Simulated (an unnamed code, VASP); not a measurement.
# The cost of calculations on W17GaSe35

The system is a supercell of composition W17GaSe35 with a charge of +1 per cell. A run at the PBE0 level (53 atoms, 1×1×1 k mesh) finished in 9.7 min in VASP, on one NVIDIA H100 GPU and 4 MPI ranks on an AMD EPYC 7R13 (Zen 3).

Cell: 53 atoms, edges of 9.750, 9.750 and 12.826 Å, angles of 90°, 90° and 120°, 19.92 Å³ per atom. Single points with forces and stress, run with VASP 6.6.1. Settings: plane waves to 400 eV with PAW (Ga_d, Se, W_sv); a 1×1×1 k mesh; no spin polarisation.

| Method | Largest force (eV/Å) | Wall time | Hardware | Notes |
| --- | --- | --- | --- | --- |
| PBE | 0.063 | 6.1 min | 1 MPI rank, Intel Xeon | also fields on a grid |
| PBE0 | 0.597 | 9.7 min | 1 × NVIDIA H100 + 4 MPI ranks, AMD EPYC 7R13 (Zen 3) | PRECFOCK = Fast |

No cost ratio is given, since the runs differ in hardware and settings. The time of PBE0 includes a first step with PBE, which took 2.4 min. A busy host probably lengthened the run of PBE0.

Cell: 53 atoms, edges of 9.750, 9.750 and 12.826 Å, angles of 90°, 90° and 120°, 19.92 Å³ per atom. Its atoms' positions may differ from those above. Single points with forces, run with the unnamed code. Settings: no spin polarisation. Each run used one NVIDIA H100 GPU and 2 threads of an AMD EPYC 7R13 (Zen 3).

| Method | Basis | k mesh | Gap (eV) | Largest force (eV/Å) |
| --- | --- | --- | --- | --- |
| PBE | PAW (an earlier set), 420 eV | 2×2×2 shifted | 0.05 | 0.516 |
| r²SCAN | PAW (an earlier set), 500 eV | 1×1×1 shifted | 0.38 | 0.441 |

Each step of the PBE0 run was launched with `mpirun -np 4 vasp_gam > vasp.out`.

Times are wall-clock times, each measured once on a host shared with other jobs, which makes it rough. Other jobs may have used the GPU too. Gaps lie between the cell's highest filled and lowest empty level on the k mesh. The 1×1×1 mesh is coarse, and a denser one would cost more. The results hold for the settings shown, and need not be converged.
